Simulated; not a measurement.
# Timings for Sn4Ge: PBE, MP2 and more

Sn4Ge has 5 atoms, and is taken here with a charge of −1 and with spin multiplicity 2. A run at the MP2/def2-TZVPD level (278 basis functions) finished in 38 s, on 4 threads of an Arm Neoverse V2, building on an earlier run. Every run below took under a minute.

Neighbour distances: Sn–Sn 2.85 to 3.13 Å, Sn–Ge 2.69 to 2.84 Å. Single points, run with an electronic-structure code. Settings: def2-TZVPD (278 functions); unrestricted; no search from other starts; core potential; started from an earlier run. Each one ran with 4 threads of an Arm Neoverse V2.
- PBE-D4 (also forces): 19 s; energy −2934.16101 hartree
- r²SCAN-D4: 31 s; energy −2934.77070 hartree
- PBE0-D4: 38 s; energy −2934.22928 hartree
- r²SCAN0-D4: 50 s; energy −2934.63553 hartree
- r²SCANh-D4: 46 s; energy −2934.71587 hartree
- MP2 (25 frozen orbitals): 38 s; energy −2930.49602 hartree, correlation energy −1.55641 hartree

No ratio to PBE-D4 is drawn for the higher levels, since the runs differ in settings.

The MP2 run was launched with `dft run in.yaml --threads 4 --pin off --events-out ev --progress --plain --max-ram 4787MiB`.

Each time is the wall time of a single run on a host shared with other jobs, which makes it rough. The program was a development build of December 2026, and later builds may differ in speed. The results hold for the settings shown, and need not be converged.
